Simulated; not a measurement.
# What PBE and RPA@PBE cost for Na5

Na5 has 5 atoms, and is taken here with a charge of +1 and with spin multiplicity 5, which need not be its ground state. A run at the RPA@PBE/def2-TZVP level (160 basis functions) finished in 6.0 s, on 4 threads of an Arm Neoverse V1, building on an earlier run.

Neighbour distances: Na–Na 3.82 to 3.92 Å. Single points, computed with an electronic-structure code. Settings: unrestricted; no search from other starts. Hardware for each run: 4 threads of an Arm Neoverse V1.

| Method | Basis | Energy (hartree) | Correlation energy (hartree) | Wall time | Notes |
| --- | --- | --- | --- | --- | --- |
| PBE | def2-TZVP (160 functions) | −810.68999 | – | 3.2 s | started from an earlier run |
| revPBE | def2-TZVP (160 functions) | −811.07055 | – | 3.4 s | started from an earlier run |
| r²SCAN | def2-TZVP (160 functions) | −811.11717 | – | 8.0 s | started from an earlier run |
| HF | STO-3G (45 functions) | −798.48928 | – | 0.15 s |  |
| BHLYP | def2-TZVP (160 functions) | −811.22268 | – | 6.0 s | started from an earlier run |
| CAM-B3LYP | def2-TZVP (160 functions) | −811.21189 | – | 6.0 s | started from an earlier run |
| PBE0 | def2-TZVP (160 functions) | −810.76527 | – | 4.8 s | started from an earlier run |
| B2PLYP | def2-TZVP (160 functions) | −810.91853 | – | 5.5 s | 5 frozen orbitals; started from an earlier run |
| MP2 | def2-TZVP (160 functions) | −809.96883 | −0.81736 | 2.4 s | 5 frozen orbitals; started from an earlier run |
| RPA@PBE | def2-TZVP (160 functions) | −810.39787 | −1.27021 | 6.0 s | 5 frozen orbitals; started from an earlier run |

No ratio to PBE/def2-TZVP is drawn for the higher levels, because of a start from an earlier run.

The RPA@PBE/def2-TZVP run was launched with `dft run in.yaml --threads 4 --pin off --events-out ev --progress --plain --max-ram 3916MiB`.

Times are wall-clock times, each measured once on a shared host, where other jobs can slow it. The times of the program are those of a development build of December 2026. Results belong to these settings; their convergence is not shown here.
